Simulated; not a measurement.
# Al2HF: results and run times by method

Al2HF has 4 atoms, and is taken here as neutral and with spin multiplicity 3, which need not be its ground state. A run at the CCSDT(Q)/cc-pVDZ level (55 basis functions) took 4.8 min, on 1 thread of an AMD EPYC. Every run below took under five minutes.

Neighbour distances: Al–Al 2.67 Å, Al–F 1.66 Å, Al–H 1.80 Å. Single points, computed with an electronic-structure code. Settings: cc-pVDZ (55 functions). Each one ran with 1 thread of an AMD EPYC.

| Method | Energy (hartree) | Correlation energy (hartree) | Wall time | Notes |
| --- | --- | --- | --- | --- |
| PBE | −584.89429 | – | 16 s | unrestricted |
| r²SCAN | −585.16794 | – | 26 s | unrestricted |
| HF | −583.83113 | – | 13 s | unrestricted |
| B3LYP | −585.29771 | – | 13 s | unrestricted |
| PBE0 | −584.93739 | – | 9.0 s | unrestricted |
| ωB97M-V | −585.19596 | – | 27 s | unrestricted |
| B2PLYP | −584.94448 | – | 11 s | 11 frozen orbitals; unrestricted |
| MP2 | −584.11442 | −0.28539 | 17 s | 11 frozen orbitals; restricted open-shell |
| RPA@PBE | −584.29173 | −0.49328 | 27 s | 11 frozen orbitals; unrestricted |
| CCSD(T) | −584.14976 | −0.31863 | 66 s | 11 frozen orbitals; unrestricted |
| CCSDT(Q) | −584.15244 | −0.32130 | 4.8 min | 11 frozen orbitals; unrestricted |

No ratio to PBE is drawn for the higher levels, because of different settings or searches for a lower state. CCSDT(Q) lies 2.68 millihartree below CCSD(T). A busy host probably lengthened the run of HF.

The CCSDT(Q) run was launched with `dft run in.yaml --threads 1 --pin off --events-out ev --progress --plain --max-ram 2393MiB`.

Each time is the wall time of a single run on a shared host, where other jobs can slow it. The program was a development build of December 2026, and later builds may differ in speed. Unless noted, its times include a search for a lower state from other starts. Results belong to these settings; their convergence is not shown here.
